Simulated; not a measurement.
# The cost of calculations on CHClLiSi

CHClLiSi has 5 atoms, and is taken here with a charge of +1 and with spin multiplicity 1. A run at the r²SCAN-D4/def2-SVP level (64 basis functions) finished in 0.98 s, on 2 threads of an Arm Neoverse V2. Every run below took under ten seconds.

Neighbour distances include: C–Cl 1.79 Å, Si–C 1.74 Å, Li–Cl 2.18 Å, Li–C 2.16 Å. Single points, computed with an electronic-structure code. Each one ran with 2 threads of an Arm Neoverse V2.

| Method | Basis | Energy (hartree) | Wall time | Notes |
| --- | --- | --- | --- | --- |
| r²SCAN-D4 | def2-SVP (64 functions) | −795.19082 | 0.98 s | no search from other starts |
| HF | STO-3G (29 functions) | −785.17001 | 0.08 s |  |

No cost ratio is given, since the runs differ in settings.

The r²SCAN-D4/def2-SVP run was launched with `dft run input.yaml --threads 2 --pin off --max-ram 4350MiB --events-out events.jsonl --progress --plain --runs-dir runs`.

Times are wall-clock times, each measured once on a host shared with other jobs, which makes it rough. The times of the program are those of a development build of December 2026. Unless noted, its times include a search for a lower state from other starts. The results hold for the settings shown, and need not be converged.
